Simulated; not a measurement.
# C5H5FO at 3 levels of theory: results, times and hardware

C5H5FO (SMILES C=C(F)C=CC=O) has 12 atoms, and is taken here as neutral and with spin multiplicity 1. A run at the CCSD(T)/def2-SVP level (123 basis functions) took 12 s, on 2 threads of an Intel Xeon 6975P-C (Granite Rapids).

Neighbour distances: C–F 1.33 Å, C–O 1.21 Å, C–C 1.34 to 1.47 Å, C–H 1.09 to 1.12 Å. Single points, computed with an electronic-structure code. Hardware for each run: 2 threads of an Intel Xeon 6975P-C (Granite Rapids).
- MP2 (def2-TZVPP, 287 functions; 7 frozen orbitals): 7.5 s; energy −367.91162 hartree, correlation energy −1.25938 hartree
- CCSD(T) (def2-SVP, 123 functions; 7 frozen orbitals): 12 s; energy −367.31170 hartree, correlation energy −1.09180 hartree

No ratio is drawn from the two times, since the runs differ in settings.

Another geometry was used too. Neighbour distances: C–F 1.35 Å, C–O 1.21 Å, C–C 1.33 to 1.46 Å, C–H 1.07 to 1.10 Å. Single point, computed with an electronic-structure code. Settings: def2-SVP (123 functions); no search from other starts. r²SCAN-D4 took 1.2 s on 2 threads of an Intel Xeon 6975P-C (Granite Rapids). Result: energy −368.07777 hartree, HOMO–LUMO gap 2.76 eV.

The CCSD(T)/def2-SVP run was launched with `dft run input.yaml --threads 2 --pin off --max-ram 5220MiB --events-out events.jsonl --progress --plain --runs-dir runs`.

Times are wall-clock times, each measured once on a host shared with other jobs, which makes it rough. The times of the program are those of a development build of December 2026. Unless noted, its times include a search for a lower state from other starts. The results hold for the settings shown, and need not be converged.
